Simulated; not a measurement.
# What r²SCAN and CCSD(T) cost for AlSi2H4O

AlSi2H4O has 8 atoms, and is taken here as neutral and with spin multiplicity 2. A run at the CCSD(T)/def2-SVP level (88 basis functions) finished in 11 s, on 2 threads of an Intel Xeon Platinum 8259CL (Cascade Lake).

Neighbour distances include: Si–Si 2.35 Å, Al–Si 2.39 to 2.81 Å, Si–O 1.69 Å, Al–O 1.75 Å. Single points, run with an electronic-structure code. Settings: unrestricted. Each one ran with 2 threads of an Intel Xeon Platinum 8259CL (Cascade Lake).

| Method | Basis | Energy (hartree) | Correlation energy (hartree) | Wall time | Notes |
| --- | --- | --- | --- | --- | --- |
| MP2 | def2-TZVPP (213 functions) | −897.60704 | −0.52845 | 8.4 s | 16 frozen orbitals |
| CCSD(T) | def2-SVP (88 functions) | −897.16413 | −0.47538 | 11 s | 16 frozen orbitals |

No ratio is drawn from the two times, since the runs differ in settings.

Another geometry was used too. Neighbour distances include: Si–Si 2.36 Å, Al–Si 2.43 to 2.86 Å, Si–O 1.65 Å, Al–O 1.71 Å. Single point, run with an electronic-structure code. Settings: def2-SVP (88 functions); unrestricted; no search from other starts. r²SCAN-D4 took 3.6 s on 2 threads of an Intel Xeon Platinum 8259CL (Cascade Lake). Result: energy −898.62587 hartree.

The CCSD(T)/def2-SVP run was launched with `dft run input.yaml --threads 2 --pin off --max-ram 4350MiB --events-out events.jsonl --progress --plain --runs-dir runs`.

Times are wall-clock times, each measured once on a host shared with other jobs, which makes it rough. The program was a development build of December 2026, and later builds may differ in speed. Unless noted, its times include a search for a lower state from other starts. Results belong to these settings; their convergence is not shown here.
